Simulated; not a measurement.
What r²SCAN and CCSD(T) cost for CH4CuOSi

CH4CuOSi (SMILES C[Si+]([O])[CuH-]) has 8 atoms, and is taken here as neutral and with spin multiplicity 2. A run at the CCSD(T)/def2-SVP level (97 basis functions) finished in 64 s, on 2 threads of an Arm Neoverse V1. Every run below took under five minutes.

Neighbour distances include: Cu–Si 2.30 Å, Si–O 1.54 Å, Si–C 1.87 Å, Cu–H 1.53 Å. Single points, computed with an electronic-structure code. Settings: unrestricted. Each run used 2 threads of an Arm Neoverse V1.

Method   Basis                       Energy (hartree)  Correlation energy (hartree)  Dipole (D)  Wall time  Notes
PBE0     def2-TZVPD (204 functions)  −2045.28826       –                             2.65        16 s       also forces
MP2      def2-TZVPP (224 functions)  −2044.24454       −1.30037                      –           43 s       12 frozen orbitals
CCSD(T)  def2-SVP (97 functions)     −2043.28956       −0.83813                      –           64 s       12 frozen orbitals

No ratio to PBE0/def2-TZVPD is drawn for MP2/def2-TZVPP or CCSD(T)/def2-SVP, since the runs differ in settings. The T1 diagnostic reaches 0.083, so coupled cluster is less dependable here than usual.

Another geometry was used too. Neighbour distances include: Cu–Si 2.35 Å, Si–O 1.52 Å, Si–C 1.97 Å, Cu–H 1.59 Å. Single point, run with an electronic-structure code. Settings: def2-SVP (97 functions); unrestricted; no search from other starts. r²SCAN-D4 took 4.5 s on 2 threads of an Arm Neoverse V1. Result: energy −2045.18337 hartree.

The CCSD(T)/def2-SVP run was launched with:
    dft run input.yaml --threads 2 --pin off --max-ram 4350MiB --events-out events.jsonl --progress --plain --runs-dir runs

Each time is the wall time of a single run on a shared host, where other jobs can slow it. The program was a development build of December 2026, and later builds may differ in speed. Unless noted, its times include a search for a lower state from other starts. The results hold for the settings shown, and need not be converged.
